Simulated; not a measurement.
B7N7: results and run times by method

B7N7 has 14 atoms, and is taken here as neutral and with spin multiplicity 1. A run at the CCSD(T)/def2-TZVPP level (434 basis functions) took 99 s, on one NVIDIA H100 GPU and 2 threads of an AMD EPYC 7R13 (Zen 3), building on an earlier run. Every run below took under five minutes.

Neighbour distances: B–N 1.29 to 1.55 Å, B–B 1.77 to 2.09 Å. Single points, run with an electronic-structure code. Settings: no search from other starts.

Method     Basis                       Energy (hartree)  Correlation energy (hartree)  HOMO–LUMO gap (eV)  Dipole (D)  Wall time  Hardware                                            Notes
BLYP-D4    def2-TZVP (434 functions)   −557.37414        –                             0.66                –           3.6 s      1 × NVIDIA H100 + 2 threads, AMD EPYC 7R13 (Zen 3)  density fitting; started from an earlier run
PBE-D4     def2-TZVP (434 functions)   −556.80375        –                             0.65                –           2.9 s      1 × NVIDIA H100 + 2 threads, AMD EPYC 7R13 (Zen 3)  density fitting; started from an earlier run
r²SCAN-D4  def2-TZVP (434 functions)   −557.16302        –                             0.78                –           3.5 s      1 × NVIDIA H100 + 2 threads, AMD EPYC 7R13 (Zen 3)  density fitting; started from an earlier run
HF         STO-3G (70 functions)       −546.69426        –                             7.82                –           1.7 s      2 threads, AMD EPYC 7R13 (Zen 3)
B3LYP-D4   def2-TZVP (434 functions)   −557.48944        –                             1.92                –           2.7 s      1 × NVIDIA H100 + 2 threads, AMD EPYC 7R13 (Zen 3)  density fitting; started from an earlier run
PBE0-D4    def2-TZVP (434 functions)   −556.79103        –                             2.24                6.48        5.5 s      1 × NVIDIA H100 + 2 threads, AMD EPYC 7R13 (Zen 3)  density fitting; started from an earlier run; also forces
B2PLYP     def2-TZVP (434 functions)   −557.00868        –                             –                   –           10 s       1 × NVIDIA H100 + 2 threads, AMD EPYC 7R13 (Zen 3)  14 frozen orbitals; density fitting; started from an earlier run; also forces
MP2        STO-3G (70 functions)       −547.49565        −0.80139                      –                   –           6.0 s      2 threads, AMD EPYC 7R13 (Zen 3)                    14 frozen orbitals; also forces
RPA@PBE    def2-TZVP (434 functions)   −557.05200        −3.14984                      –                   –           9.0 s      1 × NVIDIA H100 + 2 threads, AMD EPYC 7R13 (Zen 3)  14 frozen orbitals; started from an earlier run
CCSD(T)    def2-TZVPP (434 functions)  −556.24937        −2.16576                      –                   –           99 s       1 × NVIDIA H100 + 2 threads, AMD EPYC 7R13 (Zen 3)  14 frozen orbitals; started from an earlier run

No ratio to PBE-D4/def2-TZVP is drawn for the higher levels, because of different hardware or settings or a start from an earlier run. The T1 diagnostic reaches 0.056, so coupled cluster is less dependable here than usual.

The CCSD(T)/def2-TZVPP run was launched with:
    dft run in.yaml --threads 2 --pin off --events-out ev --progress --plain --max-ram 22528MiB --backend cuda --devices 0, --max-vram 18GiB

Times are wall-clock times, each measured once on a shared host, where other jobs can slow it. Other jobs may have used the GPU too. The program was a development build of December 2026, and later builds may differ in speed. The results hold for the settings shown, and need not be converged.
